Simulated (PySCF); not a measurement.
What PBE and CCSDT cost for CaBr

CaBr (SMILES [Ca][Br]) has 2 atoms, and is taken here as neutral and with spin multiplicity 4, which need not be its ground state. A run at the CCSDT/STO-3G level (31 basis functions) finished in 5.4 s in PySCF, on 1 thread of an Arm Neoverse V2. Every run below took under a minute.

Neighbour distances: Ca–Br 2.63 Å. Single points, computed with PySCF 2.14.0. Settings: STO-3G (31 functions); unrestricted.

Method   Energy (hartree)  Correlation energy (hartree)  Dipole (D)  Wall time  Hardware                   Notes
PBE      −3215.86918       –                             3.65        3.6 s      1 thread, Arm Neoverse V2
r²SCAN   −3216.61817       –                             3.57        13 s       1 thread, Arm Neoverse V2
B3LYP    −3216.53548       –                             3.49        5.4 s      1 thread, Arm Neoverse V2
PBE0     −3216.16969       –                             3.49        3.6 s      1 thread, Arm Neoverse V2
B2PLYP   −3216.04914       –                             –           5.7 s      1 thread, Arm Neoverse V1  14 frozen orbitals
MP2      −3214.52303       −0.00466                      –           0.68 s     1 thread, Arm Neoverse V2  14 frozen orbitals
CISD     −3214.52442       −0.00604                      –           0.76 s     1 thread, Arm Neoverse V2  14 frozen orbitals
CCSD(T)  −3214.52513       −0.00676                      –           0.91 s     1 thread, Arm Neoverse V2  14 frozen orbitals
CCSDT    −3214.52555       −0.00718                      –           5.4 s      1 thread, Arm Neoverse V2  14 frozen orbitals

With matching settings and hardware, r²SCAN took about 3.5 times as long as PBE, PBE0 about as long and CCSDT about 1.5 times. No ratio to PBE is drawn for some of the others, because of different hardware or a very short run. CCSDT lies 0.42 millihartree below CCSD(T).

The CCSDT run was launched with:
    OMP_NUM_THREADS=1 python input.py

Times are wall-clock times, each measured once on a host shared with other jobs, which makes it rough. Results belong to these settings; their convergence is not shown here.
